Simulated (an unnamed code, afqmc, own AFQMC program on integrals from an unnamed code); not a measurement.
# What PBE and CCSD(T) cost for BNH

BNH has 3 atoms, and is taken here as neutral and with spin multiplicity 2. A run at the CCSD(T)/def2-QZVPP level (144 basis functions) finished in 8.0 s in the unnamed code, on one NVIDIA H100 GPU and 1 thread of an AMD EPYC 7R13 (Zen 3).

Neighbour distances: B–N 1.31 Å, B–H 1.17 Å. The geometry need not be a minimum. Single points, run with the unnamed code.

| Method | Basis | Energy (hartree) | Correlation energy (hartree) | Wall time | Hardware | Notes |
| --- | --- | --- | --- | --- | --- | --- |
| LDA | 6-31G (20 functions) | −79.30871 | – | 0.51 s | 1 thread, Arm Neoverse V1 | unrestricted |
| PBE | 6-31G (20 functions) | −79.95524 | – | 1.1 s | 1 thread, Arm Neoverse V1 | unrestricted |
| B97M-V | 6-31G (20 functions) | −80.06365 | – | 3.9 s | 1 thread, Arm Neoverse V1 | unrestricted |
| r²SCAN | 6-31G (20 functions) | −80.01292 | – | 2.3 s | 1 thread, Arm Neoverse V1 | unrestricted |
| HF | 6-31G (20 functions) | −79.59534 | – | 0.22 s | 1 thread, Arm Neoverse V1 | unrestricted |
| HSE06 | 6-31G (20 functions) | −79.95456 | – | 0.70 s | 1 thread, Arm Neoverse V1 | unrestricted |
| PBE0 | 6-31G (20 functions) | −79.95897 | – | 0.54 s | 1 thread, Arm Neoverse V1 | unrestricted |
| ωB97M-V | 6-31G (20 functions) | −80.03301 | – | 1.9 s | 1 thread, Arm Neoverse V1 | unrestricted |
| B2PLYP | 6-31G (20 functions) | −79.95831 | – | 0.67 s | 1 thread, Arm Neoverse V1 | 2 frozen orbitals; unrestricted |
| MP2 | 6-31G (20 functions) | −79.73095 | −0.13562 | 0.27 s | 1 thread, Arm Neoverse V1 | no frozen orbitals; unrestricted |
| RPA@PBE | 6-31G (20 functions) | −79.82955 | −0.24684 | 1.6 s | 1 thread, Arm Neoverse V1 | 2 frozen orbitals; unrestricted |
| MRCISD+Q(3,3) | 6-31G (20 functions) | −79.75231 | – | 0.42 s | 1 thread, Arm Neoverse V1 | frozen core; restricted open-shell |
| CCSD(T) | 6-31G (20 functions) | −79.75346 | −0.15812 | 0.72 s | 1 thread, Arm Neoverse V1 | 2 frozen orbitals; unrestricted |
| CCSD(T) | def2-QZVPP (144 functions) | −79.96313 | −0.29644 | 8.0 s | 1 × NVIDIA H100 + 1 thread, AMD EPYC 7R13 (Zen 3) | 2 frozen orbitals; unrestricted |
| CCSDT | 6-31G (20 functions) | −79.75439 | −0.16092 | 4.4 s | 1 thread, Arm Neoverse V1 | 2 frozen orbitals; restricted open-shell; also forces |
| CCSDT(Q) | 6-31G (20 functions) | −79.75493 | −0.15959 | 3.6 s | 1 thread, Arm Neoverse V1 | 2 frozen orbitals; unrestricted |
| CCSDTQ | 6-31G (20 functions) | −79.75487 | −0.15953 | 37 s | 1 thread, Arm Neoverse V1 | 2 frozen orbitals; unrestricted |
| full CI | 6-31G (20 functions) | −79.75490 | – | 1.7 min | 1 thread, Arm Neoverse V1 | 2 frozen orbitals; restricted open-shell |

No ratio to PBE/6-31G is drawn for the higher levels, because of different hardware or settings or searches for a lower state. CCSDTQ/6-31G lies 1.41 millihartree below CCSD(T)/6-31G.

The geometry is the same as above. Single points, computed with afqmc (an in-house AFQMC program). Settings: unrestricted; 9 correlated electrons; integrals made beforehand.

| Method | Basis | Energy (hartree) | Hardware | Notes |
| --- | --- | --- | --- | --- |
| AFQMC/HF | 6-31G (20 functions) | −79.75383 | 1 thread, Arm Neoverse V2 | phaseless, with the HF trial state; statistical error 1.55 millihartree |
| AFQMC/HF | cc-pVDZ (33 functions) | −79.87201 | 1 × NVIDIA H100 + 2 threads, AMD EPYC 7R13 (Zen 3) | phaseless, with the HF trial state; statistical error 0.87 millihartree |

The CCSD(T)/def2-QZVPP run was launched with `dft run in.yaml --threads 1 --pin off --events-out ev --progress --plain --max-ram 24576MiB --backend cuda --devices 0, --max-vram 18GiB`.

Each time is the wall time of a single run on a shared host, where other jobs can slow it. Other jobs may have used the GPU too. The times of the unnamed code are those of a development build of December 2026. Unless noted, its times include a search for a lower state from other starts. Results belong to these settings; their convergence is not shown here.
